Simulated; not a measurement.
ScPtSb: results and run times by method

The system is a crystal of composition ScPtSb. A relaxation of cell and atoms at the r²SCAN level (3 atoms, 8×8×8 k mesh) finished in 45 s, on 1 thread of an Arm Neoverse V2. Every run below took under a minute.

Starting cell: 3 atoms, space group F-43m, edges of 4.496 Å, angles of 60°, 21.42 Å³ per atom. Relaxations of cell and atoms, computed with an electronic-structure code. Settings: an 8×8×8 k mesh; no spin polarisation.

Method  Basis        Relaxed volume (Å³/atom)  Gap (eV)  Wall time  Hardware
PBE     PAW, 420 eV  21.78                     0.62      26 s       1 thread, Arm Neoverse V1
r²SCAN  PAW, 500 eV  21.36                     0.75      45 s       1 thread, Arm Neoverse V2

No cost ratio is given, since the runs differ in hardware and settings.

The r²SCAN run was launched with:
    dft run input.yaml --threads 1 --pin off --max-ram 2560MiB --backend cpu --events-out ev --progress --plain --runs-dir out

Times are wall-clock times, each measured once on a host shared with other jobs, which makes it rough. The times of the program are those of a development build of December 2026. Gaps are read on the k mesh, which can miss the band edges. Results belong to these settings; their convergence is not shown here.
